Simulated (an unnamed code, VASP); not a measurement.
The cost of calculations on RhCu

The system is a crystal of composition RhCu. A relaxation of cell and atoms at the r²SCAN level (2 atoms, 11×11×11 k mesh) needed 13 min in VASP, with 1 MPI rank on an AMD EPYC 9R14 (Zen 4).

Starting cell: 2 atoms, space group Pm-3m, edges of 3.059 Å, angles of 90°, 14.31 Å³ per atom. Relaxation of cell and atoms, run with VASP 6.6.1. Settings: plane waves to 660 eV with PAW (Cu, Rh_pv); an 11×11×11 k mesh; no spin polarisation. r²SCAN took 13 min with 1 MPI rank on an AMD EPYC 9R14 (Zen 4). Result: relaxed volume 12.76 Å³/atom, no gap.

The time of r²SCAN includes a first relaxation with PBE, which took 2.2 min.

Starting cell: 2 atoms, space group Pm-3m, edges of 3.119 Å, angles of 90°, 15.18 Å³ per atom. Relaxation of cell and atoms, computed with the unnamed code. Settings: plane waves to 420 eV with PAW; a 6×6×6 k mesh; no spin polarisation; PBE. Result: relaxed volume 13.14 Å³/atom, no gap.

Each step of the r²SCAN run was launched with:
    mpirun -np 1 vasp_std > vasp.out

Each time is the wall time of a single run on a host shared with other jobs, which makes it rough. The results hold for the settings shown, and need not be converged.
